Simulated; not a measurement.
NaLu3W: results and run times by method

The system is a crystal of composition NaLu3W. A run at the r²SCAN level (5 atoms, 6×6×6 k mesh) needed 14 s, on 1 thread of an Intel Xeon 6975P-C (Granite Rapids). Every run below took under a minute.

Cell: 5 atoms, space group Pm-3m, edges of 5.426 Å, angles of 90°, 31.94 Å³ per atom. Single points with forces and stress, run with an electronic-structure code. Settings: a 6×6×6 k mesh; no spin polarisation. Each one ran with 1 thread of an Intel Xeon 6975P-C (Granite Rapids).

Method  Basis        Gap (eV)  Pressure (GPa)  Wall time  Notes
PBE     PAW, 420 eV  none      0.0             57 s       also bands on a path, DOS, Bader charges, populations and fields on a grid
r²SCAN  PAW, 500 eV  none      −0.9            14 s

No ratio is drawn from the two times, since the runs differ in settings.

The r²SCAN run was launched with:
    dft run input.yaml --threads 1 --pin off --max-ram 2560MiB --backend cpu --events-out ev --progress --plain --runs-dir out

Times are wall-clock times, each measured once on a host shared with other jobs, which makes it rough. The times of the program are those of a development build of December 2026. The results hold for the settings shown, and need not be converged.
